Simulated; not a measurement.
# What PBE and HSE06 cost for MgHgO2

The system is a crystal of composition MgHgO2. A run at the HSE06 level (4 atoms, 6×6×6 k mesh) took 2.9 min, on 2 threads of an Arm Neoverse V1.

Cell: 4 atoms, space group R3m, edges of 6.171 Å, angles of 31.6°, 14.35 Å³ per atom. Single points with forces, stress and bands on a path, computed with an electronic-structure code. Settings: no spin polarisation. Each run used 2 threads of an Arm Neoverse V1.
- PBE (plane waves to 420 eV with PAW; 8×8×8 mesh): 7.3 s; no gap, pressure 3.9 GPa, largest force 0.123 eV/Å
- r²SCAN (plane waves to 500 eV with PAW; 8×8×8 mesh): 14 s; gap 0.08 eV, pressure 0.0 GPa, largest force 0.001 eV/Å
- HSE06 (plane waves to 420 eV with PAW; 6×6×6 mesh): 2.9 min; gap 0.94 eV, pressure −0.6 GPa, largest force 0.265 eV/Å

No ratio to PBE is drawn for r²SCAN or HSE06, since the runs differ in settings.

Starting cell: 4 atoms, space group R3m, edges of 6.215 Å, angles of 31.9°, 14.92 Å³ per atom. Relaxation of cell and atoms, computed with an electronic-structure code. Settings: plane waves to 500 eV with PAW; an 8×8×8 k mesh; no spin polarisation. r²SCAN took 67 s on 2 threads of an Arm Neoverse V1. Result: relaxed volume 14.35 Å³/atom, gap 0.08 eV.

The HSE06 run was launched with `dft run input.yaml --threads 2 --pin off --max-ram 2211MiB --backend cpu --events-out ev --progress --plain --runs-dir out`.

Each time is the wall time of a single run on a shared host, where other jobs can slow it. The program was a development build of December 2026, and later builds may differ in speed. Gaps are read on the k mesh, which can miss the band edges. The results hold for the settings shown, and need not be converged.
